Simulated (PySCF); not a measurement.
# C5H10AlN: results and run times by method

C5H10AlN (SMILES C=[C](C)[AlH2-][N+]#CC) has 17 atoms, and is taken here as neutral and with spin multiplicity 1. A run at the HSE06/ma-def2-SVP level (180 basis functions) took 33 s in PySCF, on 1 thread of an Intel Xeon at 2.7 GHz.

Neighbour distances include: Al–N 2.05 Å, Al–C 1.98 Å, C–N 1.15 Å, C–C 1.34 to 1.50 Å. Single points, computed with PySCF 2.14.0 (with in-house routines). Settings: ma-def2-SVP (180 functions); density fitting. Each one ran with 1 thread of an Intel Xeon at 2.7 GHz.
- HSE06: 33 s; energy −493.05674 hartree, HOMO–LUMO gap 4.91 eV, dipole 8.32 D
- M06-2X (continuum solvent, dichloromethane): 37 s; energy −493.31873 hartree, HOMO–LUMO gap 8.21 eV, dipole 9.98 D

No ratio is drawn from the two times, since the runs differ in settings.

Times are wall-clock times, each measured once on a host shared with other jobs, which makes it rough. The results hold for the settings shown, and need not be converged.
